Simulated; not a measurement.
# What PBE and CCSDT(Q) cost for GeSi2H

GeSi2H has 4 atoms, and is taken here as neutral and with spin multiplicity 2. A run at the CCSDT(Q)/cc-pVDZ level (68 basis functions) needed 94 s, on 1 thread of an Arm Neoverse V1. Every run below took under five minutes.

Neighbour distances: Ge–Si 2.39 to 2.43 Å, Si–Si 2.14 Å, Si–H 1.49 Å. Single points, computed with an electronic-structure code. Settings: cc-pVDZ (68 functions). Each run used 1 thread of an Arm Neoverse V1.

| Method | Energy (hartree) | Correlation energy (hartree) | Wall time | Notes |
| --- | --- | --- | --- | --- |
| LDA | −2651.01662 | – | 2.8 s | unrestricted |
| PBE | −2655.88306 | – | 5.5 s | unrestricted |
| r²SCAN | −2656.41993 | – | 13 s | unrestricted |
| HF | −2653.69652 | – | 7.0 s | unrestricted |
| B3LYP | −2656.56250 | – | 6.5 s | unrestricted |
| PBE0 | −2655.98230 | – | 7.5 s | unrestricted |
| ωB97M-V | −2656.32723 | – | 31 s | unrestricted |
| B2PLYP | −2655.81255 | – | 7.5 s | 24 frozen orbitals; unrestricted |
| MP2 | −2653.94318 | −0.24667 | 6.0 s | 24 frozen orbitals; unrestricted |
| RPA@PBE | −2654.11096 | −0.45067 | 7.0 s | 24 frozen orbitals; unrestricted |
| MRCISD+Q(9,9) | −2653.99164 | – | 29 s | frozen core; restricted open-shell |
| CCSD(T) | −2653.99300 | −0.29648 | 27 s | 24 frozen orbitals; unrestricted |
| CCSDT(Q) | −2653.99634 | −0.29983 | 94 s | 24 frozen orbitals; unrestricted |

No ratio to PBE is drawn for the higher levels, because of different settings or searches for a lower state. CCSDT(Q) lies 3.34 millihartree below CCSD(T).

The CCSDT(Q) run was launched with `dft run in.yaml --threads 1 --pin off --events-out ev --progress --plain --max-ram 2393MiB`.

Each time is the wall time of a single run on a shared host, where other jobs can slow it. The times of the program are those of a development build of December 2026. Unless noted, its times include a search for a lower state from other starts. Results belong to these settings; their convergence is not shown here.
